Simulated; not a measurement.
# C4ClCoO4: results and run times by method

C4ClCoO4 has 10 atoms, and is taken here with a charge of +1 and with spin multiplicity 2. A run at the PBE0-D4/def2-TZVP level (330 basis functions) needed 62 s, on 4 threads of an Arm Neoverse V1. Every run below took under five minutes.

Neighbour distances: Co–Cl 2.28 Å, Co–C 1.75 to 1.81 Å, C–O 1.14 to 1.15 Å. Single points, run with an electronic-structure code. Settings: def2-TZVP (330 functions); unrestricted; no search from other starts. Hardware for each run: 4 threads of an Arm Neoverse V1.
- PBE-D4 (started from an earlier run): 25 s; energy −2295.43060 hartree
- r²SCAN-D4 (started from an earlier run): 72 s; energy −2296.03359 hartree
- PBE0-D4: 62 s; energy −2295.37564 hartree

No ratio to PBE-D4 is drawn for r²SCAN-D4 or PBE0-D4, because of different settings or a start from an earlier run.

The PBE0-D4 run was launched with `dft run in.yaml --threads 4 --pin off --events-out ev --progress --plain --max-ram 4787MiB`.

Each time is the wall time of a single run on a host shared with other jobs, which makes it rough. The program was a development build of December 2026, and later builds may differ in speed. The results hold for the settings shown, and need not be converged.
